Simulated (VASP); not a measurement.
# How long does r²SCAN take for La3Sc?

The system is a crystal of composition La3Sc. A run at the r²SCAN level (4 atoms, 8×8×8 k mesh) finished in 15 min in VASP, with 1 MPI rank on an Intel Xeon.

Cell: 4 atoms, space group I4/mmm, edges of 5.072, 5.072 and 6.327 Å, angles of 113.6°, 113.6° and 90°, 33.52 Å³ per atom. Single points with forces and stress, run with VASP 6.6.1. Settings: an 8×8×8 k mesh; no spin polarisation. Each run used 1 MPI rank on an Intel Xeon.
- PBEsol (plane waves to 500 eV with PAW (La, Sc_sv); also fields on a grid): 5.6 min; no gap, pressure −2.3 GPa
- r²SCAN (plane waves to 550 eV with PAW (La, Sc_sv)): 15 min; no gap, pressure 0.0 GPa

No cost ratio is given, since the runs differ in settings. The time of r²SCAN includes a first step with PBE, which took 4.0 min.

Each step of the r²SCAN run was launched with `mpirun -np 1 vasp_std > vasp.out`.

Times are wall-clock times, each measured once on a shared host, where other jobs can slow it. The results hold for the settings shown, and need not be converged.
